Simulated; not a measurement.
# C2H2NS at 6 levels of theory: results, times and hardware

C2H2NS has 6 atoms, and is taken here with a charge of +1 and with spin multiplicity 1. A run at the CCSD(T)/def2-TZVPP level (163 basis functions) took 32 s, on 2 threads of an Arm Neoverse V1.

Neighbour distances include: C–S 1.58 Å, C–N 1.19 Å, C–C 1.30 Å, S–H 1.36 Å. Single points, run with an electronic-structure code. Settings: def2-TZVPP (163 functions). Hardware for each run: 2 threads of an Arm Neoverse V1.

| Method | Energy (hartree) | Correlation energy (hartree) | HOMO–LUMO gap (eV) | Wall time | Notes |
| --- | --- | --- | --- | --- | --- |
| PBE-D4 | −529.70591 | – | – | 1.6 s |  |
| r²SCAN-D4 | −529.92328 | – | – | 3.4 s |  |
| B3LYP-D4 | −530.04851 | – | – | 2.5 s |  |
| PBE0-D4 | −529.72688 | – | 3.34 | 2.0 s |  |
| ωB97M-V | −529.95246 | – | – | 8.5 s |  |
| CCSD(T) | −529.26891 | −0.71147 | – | 32 s | 8 frozen orbitals |

On like hardware and at like settings, r²SCAN-D4 took about 2.1 times as long as PBE-D4, ωB97M-V about 5.3 times and CCSD(T) about 20 times.

The CCSD(T) run was launched with `dft run in.yaml --threads 2 --pin off --events-out ev --progress --plain --max-ram 4352MiB`.

Times are wall-clock times, each measured once on a host shared with other jobs, which makes it rough. The times of the program are those of a development build of December 2026. Unless noted, its times include a search for a lower state from other starts. The results hold for the settings shown, and need not be converged.
